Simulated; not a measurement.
# The cost of calculations on Cu16H

The system is a slab of composition Cu16H. A run at the r²SCAN level (17 atoms, 6×6×1 k mesh) finished in 15 s, on one NVIDIA H100 GPU and 2 threads of an AMD EPYC 7R13 (Zen 3). Every run below took under a minute.

Cell: 17 atoms, edges of 5.105, 5.105 and 22.753 Å, angles of 90°, 90° and 60°. Single points with forces, run with an electronic-structure code. Settings: a 6×6×1 k mesh; no spin polarisation. Hardware for each run: one NVIDIA H100 GPU and 2 threads of an AMD EPYC 7R13 (Zen 3).

| Method | Basis | Gap (eV) | Largest force (eV/Å) | Wall time |
| --- | --- | --- | --- | --- |
| PBE | PAW, 420 eV | none | 0.263 | 8.0 s |
| RPBE | PAW, 420 eV | none | 0.328 | 7.1 s |
| r²SCAN | PAW, 500 eV | none | 0.255 | 15 s |

No ratio to PBE is drawn for r²SCAN, since the runs differ in settings.

Times are wall-clock times, each measured once on a host shared with other jobs, which makes it rough. Other jobs may have used the GPU too. The times of the program are those of a development build of December 2026. The results hold for the settings shown, and need not be converged.
